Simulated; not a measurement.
# Mg24GeF47: results and run times by method

The system is a supercell of composition Mg24GeF47 with a charge of −1 per cell. A run at the HSE06 level (72 atoms, 1×1×1 shifted k mesh) needed 14 s, on one NVIDIA GB200 GPU and 8 threads of an Arm Neoverse V2.

Cell: 72 atoms, edges of 9.277, 9.277 and 9.187 Å, angles of 90°, 10.98 Å³ per atom. Single point with forces, populations and analysis of states, run with an electronic-structure code. Settings: plane waves to 420 eV with PAW; a 1×1×1 shifted k mesh; no spin polarisation; symmetry off. HSE06 took 14 s on one NVIDIA GB200 GPU and 8 threads of an Arm Neoverse V2. Result: gap 2.34 eV, largest force 0.126 eV/Å.

Starting cell: 72 atoms, edges of 9.277, 9.277 and 9.187 Å, angles of 90°, 10.98 Å³ per atom. Its atoms' positions may differ from those above. Relaxation of the atoms, run with an electronic-structure code. Further output: populations. Settings: plane waves to 420 eV with PAW; a 1×1×1 shifted k mesh; no spin polarisation; symmetry off. PBEsol took 25 s on one NVIDIA GB200 GPU and 8 threads of an Arm Neoverse V2. Result: gap 1.19 eV.

The HSE06 run was launched with `dft run in.yaml --threads 8 --pin off --max-ram 118750MiB --runs-dir r --events-out ev --progress --plain --backend cuda --devices 0, --max-vram 170GiB`.

Times are wall-clock times, each measured once on a host shared with other jobs, which makes it rough. Other jobs may have used the GPU too. The program was a development build of December 2026, and later builds may differ in speed. Gaps lie between the cell's highest filled and lowest empty level on the k mesh. The results hold for the settings shown, and need not be converged.
